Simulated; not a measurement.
# How long does CCSD(T) take for Cs3F2?

Cs3F2 has 5 atoms, and is taken here as neutral and with spin multiplicity 2. A run at the CCSD(T)/def2-SVP level (100 basis functions) took 43 s, on 4 threads of an Arm Neoverse V1, building on an earlier run.

Neighbour distances: Cs–Cs 4.17 to 4.93 Å, Cs–F 2.61 to 2.76 Å. Single points, computed with an electronic-structure code. Settings: unrestricted; no search from other starts; core potential; started from an earlier run. Each one ran with 4 threads of an Arm Neoverse V1.

| Method | Basis | Energy (hartree) | Correlation energy (hartree) | Dipole (D) | Wall time | Notes |
| --- | --- | --- | --- | --- | --- | --- |
| PBE-D4 | def2-TZVP (149 functions) | −260.26008 | – | 1.12 | 4.8 s | also forces |
| r²SCAN-D4 | def2-TZVP (149 functions) | −260.37445 | – | – | 11 s |  |
| B3LYP-D4 | def2-TZVP (149 functions) | −260.45216 | – | – | 6.5 s |  |
| PBE0-D4 | def2-TZVP (149 functions) | −260.23012 | – | – | 5.5 s |  |
| ωB97M-V | def2-TZVP (149 functions) | −260.16505 | – | – | 21 s |  |
| MP2 | def2-TZVP (149 functions) | −259.56350 | −0.85814 | – | 1.9 s | 2 frozen orbitals |
| RPA@PBE | def2-TZVP (149 functions) | −259.93531 | −1.27988 | – | 6.5 s | 2 frozen orbitals |
| CCSD(T) | def2-SVP (100 functions) | −258.99152 | −0.54435 | – | 43 s | 2 frozen orbitals |

No ratio to PBE-D4/def2-TZVP is drawn for the higher levels, since the runs differ in settings.

The CCSD(T)/def2-SVP run was launched with `dft run in.yaml --threads 4 --pin off --events-out ev --progress --plain --max-ram 3916MiB`.

Times are wall-clock times, each measured once on a shared host, where other jobs can slow it. The times of the program are those of a development build of December 2026. Results belong to these settings; their convergence is not shown here.
